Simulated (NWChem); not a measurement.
# Timings for CH6Se2Si: TPSS, PBE0 and more

CH6Se2Si (SMILES C[Se][Se][SiH3]) has 10 atoms, and is taken here as neutral and with spin multiplicity 1. A run at the PBE0/def2-SVP level (126 basis functions) needed 37 s in NWChem, on 1 thread of an Intel Xeon 6975P-C (Granite Rapids). Every run below took under five minutes.

Neighbour distances include: Se–Se 2.34 Å, Si–Se 2.28 Å, C–Se 1.95 Å, Si–H 1.48 to 1.49 Å. Single points with forces, computed with NWChem 7.3.0.
- TPSS (6-31G, 88 functions): 89 s on 1 thread of an Intel Xeon Platinum 8375C (Ice Lake); energy −5133.41479 hartree, HOMO–LUMO gap 3.24 eV, dipole 2.04 D
- HF (def2-SVP, 126 functions): 35 s on 1 thread of an Intel Xeon 6975P-C (Granite Rapids); energy −5129.29483 hartree, HOMO–LUMO gap 11.32 eV, dipole 1.84 D
- B3LYP (6-31G*, 116 functions; Cartesian functions): 36 s on 1 thread of an AMD EPYC 9R45 (Zen 5); energy −5133.83564 hartree, dipole 1.78 D
- PBE0 (def2-SVP, 126 functions): 37 s on 1 thread of an Intel Xeon 6975P-C (Granite Rapids); energy −5132.89471 hartree, HOMO–LUMO gap 5.14 eV, dipole 1.63 D

No ratio to TPSS/6-31G is drawn for B3LYP/6-31G* or PBE0/def2-SVP, since the runs differ in hardware and settings.

The PBE0/def2-SVP run was launched with `nwchem job.nw > job.out`.

Times are wall-clock times, each measured once on a host shared with other jobs, which makes it rough. The results hold for the settings shown, and need not be converged.
